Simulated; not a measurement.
# Timings for Li2Ge4N: PBE and r²SCAN

The system is a crystal of composition Li2Ge4N. A run at the r²SCAN level (7 atoms, 12×12×12 k mesh) finished in 2.3 min, on 1 thread of an Arm Neoverse V2. Every run below took under five minutes.

Cell: 7 atoms, space group R-3m, edges of 8.046 Å, angles of 30.8°, 17.29 Å³ per atom. Single points with forces and stress, run with an electronic-structure code. Settings: a 12×12×12 k mesh; no spin polarisation. Hardware for each run: 1 thread of an Arm Neoverse V2.

| Method | Basis | Gap (eV) | Pressure (GPa) | Largest force (eV/Å) | Wall time | Notes |
| --- | --- | --- | --- | --- | --- | --- |
| PBE | PAW, 420 eV | none | 0.0 | 0.002 | 4.3 min | also bands on a path, DOS, Bader charges and populations |
| r²SCAN | PAW, 500 eV | none | −2.5 | 0.180 | 2.3 min |  |

No ratio is drawn from the two times, since the runs differ in settings.

The r²SCAN run was launched with `dft run input.yaml --threads 1 --pin off --max-ram 2560MiB --backend cpu --events-out ev --progress --plain --runs-dir out`.

Times are wall-clock times, each measured once on a shared host, where other jobs can slow it. The program was a development build of December 2026, and later builds may differ in speed. Results belong to these settings; their convergence is not shown here.
